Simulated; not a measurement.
# The cost of calculations on NaSiNHOF

NaSiNHOF has 6 atoms, and is taken here as neutral and with spin multiplicity 3, which need not be its ground state. A run at the PBE0/def2-TZVPD level (204 basis functions) took 63 s, on 1 thread of an Intel Xeon at 2.5 GHz (Skylake/Cascade Lake). Every run below took under five minutes.

Neighbour distances include: Na–Si 2.65 Å, Si–F 1.62 Å, Si–O 1.57 Å, Si–N 1.63 Å. Single point, computed with an electronic-structure code. Settings: def2-TZVPD (204 functions); unrestricted. PBE0 took 63 s on 1 thread of an Intel Xeon at 2.5 GHz (Skylake/Cascade Lake). Result: energy −681.87039 hartree.

Another geometry was used too. Neighbour distances include: Na–Si 2.61 Å, Si–F 1.60 Å, Si–O 1.53 Å, Si–N 1.64 Å. Single point, run with an electronic-structure code. Settings: def2-SVP (80 functions); unrestricted; no search from other starts. r²SCAN-D4 took 9.3 s on 1 thread of an Intel Xeon at 2.5 GHz (Skylake/Cascade Lake). Result: energy −681.70746 hartree.

The PBE0/def2-TZVPD run was launched with `dft run input.yaml --threads 1 --pin off --max-ram 2610MiB --events-out events.jsonl --progress --plain --runs-dir runs`.

Each time is the wall time of a single run on a host shared with other jobs, which makes it rough. The times of the program are those of a development build of December 2026. Unless noted, its times include a search for a lower state from other starts. Results belong to these settings; their convergence is not shown here.
